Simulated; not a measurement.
# What PBEsol and r²SCAN cost for Hg2As3Br

The system is a crystal of composition Hg2As3Br. A relaxation of cell and atoms at the r²SCAN+rVV10 level (12 atoms, 4×4×4 k mesh) took 2.7 min, on 4 threads of an Arm Neoverse V2. Every run below took under five minutes.

Starting cell: 12 atoms, space group C2/c, edges of 6.166, 6.166 and 8.110 Å, angles of 96.3°, 96.3° and 97.7°, 25.11 Å³ per atom. Relaxation of cell and atoms, run with an electronic-structure code. Further output: fields on a grid. Settings: plane waves to 500 eV with PAW; a 4×4×4 k mesh; no spin polarisation. r²SCAN+rVV10 took 2.7 min on 4 threads of an Arm Neoverse V2. Result: relaxed volume 25.44 Å³/atom, gap 1.25 eV.

Starting cell: 12 atoms, space group C2/c, edges of 6.231, 6.231 and 8.269 Å, angles of 95.6°, 95.6° and 97.8°, 26.21 Å³ per atom. Relaxation of cell and atoms, computed with an electronic-structure code. Settings: plane waves to 420 eV with PAW; a 4×4×4 k mesh; no spin polarisation. PBEsol took 57 s on 4 threads of an Arm Neoverse V2. Result: relaxed volume 25.11 Å³/atom, gap 0.96 eV.

The r²SCAN+rVV10 run was launched with `dft run input.yaml --threads 4 --pin off --max-ram 4608MiB --backend cpu --events-out ev --progress --plain --runs-dir out`.

Each time is the wall time of a single run on a host shared with other jobs, which makes it rough. The program was a development build of December 2026, and later builds may differ in speed. Gaps are read on the k mesh, which can miss the band edges. The results hold for the settings shown, and need not be converged.
